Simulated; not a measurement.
# CH4BNSi: results and run times by method

CH4BNSi has 8 atoms, and is taken here as neutral and with spin multiplicity 1. A run at the B3LYP-D4/def2-TZVPP level (191 basis functions) took 4.5 s, on 2 threads of an Intel Xeon Platinum 8259CL (Cascade Lake). Every run below took under a minute.

Neighbour distances include: Si–N 1.74 Å, C–N 1.30 Å, B–C 1.34 Å, Si–H 1.49 Å. Single points, computed with an electronic-structure code. Settings: def2-TZVPP (191 functions). Each one ran with 2 threads of an Intel Xeon Platinum 8259CL (Cascade Lake).

| Method | Energy (hartree) | HOMO–LUMO gap (eV) | Wall time |
| --- | --- | --- | --- |
| PBE-D4 | −409.22992 | – | 4.4 s |
| r²SCAN-D4 | −409.42886 | – | 6.5 s |
| B3LYP-D4 | −409.56694 | – | 4.5 s |
| PBE0-D4 | −409.25183 | 2.45 | 4.3 s |
| ωB97M-V | −409.43623 | – | 13 s |

At the same numerical settings on the same kind of machine, r²SCAN-D4 took about 1.5 times as long as PBE-D4, and ωB97M-V about 2.8 times.

The B3LYP-D4 run was launched with `dft run in.yaml --threads 2 --pin off --events-out ev --progress --plain --max-ram 4352MiB`.

Each time is the wall time of a single run on a shared host, where other jobs can slow it. The program was a development build of December 2026, and later builds may differ in speed. Unless noted, its times include a search for a lower state from other starts. The results hold for the settings shown, and need not be converged.
